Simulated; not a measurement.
How long does CCSDT(Q) take for PtN?

PtN has 2 atoms, and is taken here as neutral and with spin multiplicity 6, which need not be its ground state. A run at the CCSDT(Q)/def2-TZVPP level (87 basis functions) needed 30 s, on one NVIDIA H100 GPU and 2 threads of an AMD EPYC 7R13 (Zen 3).

Neighbour distances: Pt–N 1.76 Å. Single points, run with an electronic-structure code. Settings: def2-TZVPP (87 functions); unrestricted; core potential.

Method    Energy (hartree)  Correlation energy (hartree)  Dipole (D)  Wall time  Hardware                                            Notes
PBE       −173.84848        –                             –           8.0 s      1 thread, AMD EPYC 7R13 (Zen 3)
r²SCAN    −173.90011        –                             0.13        13 s       1 thread, AMD EPYC 7R13 (Zen 3)                     also forces
HF        −172.73020        –                             –           3.6 s      1 thread, AMD EPYC 7R13 (Zen 3)
B3LYP     −173.90528        –                             –           2.1 s      1 thread, AMD EPYC 7R13 (Zen 3)
PBE0      −173.79634        –                             0.04        2.4 s      1 thread, AMD EPYC 7R13 (Zen 3)                     also forces
r²SCAN0   −173.82796        –                             –           4.1 s      1 thread, AMD EPYC 7R13 (Zen 3)
B2PLYP    −173.61262        –                             –           5.5 s      1 thread, AMD EPYC 7R13 (Zen 3)                     5 frozen orbitals
RPA@PBE   −173.38013        −0.69507                      –           9.5 s      1 thread, AMD EPYC 7R13 (Zen 3)                     5 frozen orbitals
CCSDT(Q)  −173.19956        −0.46936                      –           30 s       1 × NVIDIA H100 + 2 threads, AMD EPYC 7R13 (Zen 3)  5 frozen orbitals

No ratio to PBE is drawn for the higher levels, because of different hardware or settings or searches for a lower state. The T1 diagnostic reaches 0.049, so coupled cluster is less dependable here than usual.

The CCSDT(Q) run was launched with:
    dft run in.yaml --threads 2 --pin off --events-out ev --progress --plain --max-ram 16896MiB --backend cuda --devices 0, --max-vram 18GiB

Times are wall-clock times, each measured once on a shared host, where other jobs can slow it. Other jobs may have used the GPU too. The times of the program are those of a development build of December 2026. Unless noted, its times include a search for a lower state from other starts. Results belong to these settings; their convergence is not shown here.
